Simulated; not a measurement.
# What r²SCAN and CCSD(T) cost for C5H4Br2

C5H4Br2 (SMILES BrC1=C(Br)CC=C1) has 11 atoms, and is taken here as neutral and with spin multiplicity 1. A run at the CCSD(T)/def2-SVP level (154 basis functions) took 2.0 min, on 2 threads of an Arm Neoverse V2.

Neighbour distances: C–Br 1.86 to 1.87 Å, C–C 1.35 to 1.50 Å, C–H 1.09 to 1.11 Å. Single points, computed with an electronic-structure code. Each one ran with 2 threads of an Arm Neoverse V2.

| Method | Basis | Energy (hartree) | Correlation energy (hartree) | Wall time | Notes |
| --- | --- | --- | --- | --- | --- |
| MP2 | def2-TZVPP (307 functions) | −5337.87290 | −1.35070 | 26 s | 23 frozen orbitals |
| CCSD(T) | def2-SVP (154 functions) | −5336.87239 | −1.19264 | 2.0 min | 23 frozen orbitals |

No cost ratio is given, since the runs differ in settings.

Another geometry was used too. Neighbour distances: C–Br 1.87 to 1.88 Å, C–C 1.34 to 1.49 Å, C–H 1.07 to 1.09 Å. Single point, computed with an electronic-structure code. Settings: def2-SVP (154 functions); no search from other starts. r²SCAN-D4 took 5.1 s on 2 threads of an Arm Neoverse V2. Result: energy −5340.32168 hartree, HOMO–LUMO gap 3.69 eV.

The CCSD(T)/def2-SVP run was launched with `dft run input.yaml --threads 2 --pin off --max-ram 5220MiB --events-out events.jsonl --progress --plain --runs-dir runs`.

Each time is the wall time of a single run on a shared host, where other jobs can slow it. The times of the program are those of a development build of December 2026. Unless noted, its times include a search for a lower state from other starts. The results hold for the settings shown, and need not be converged.
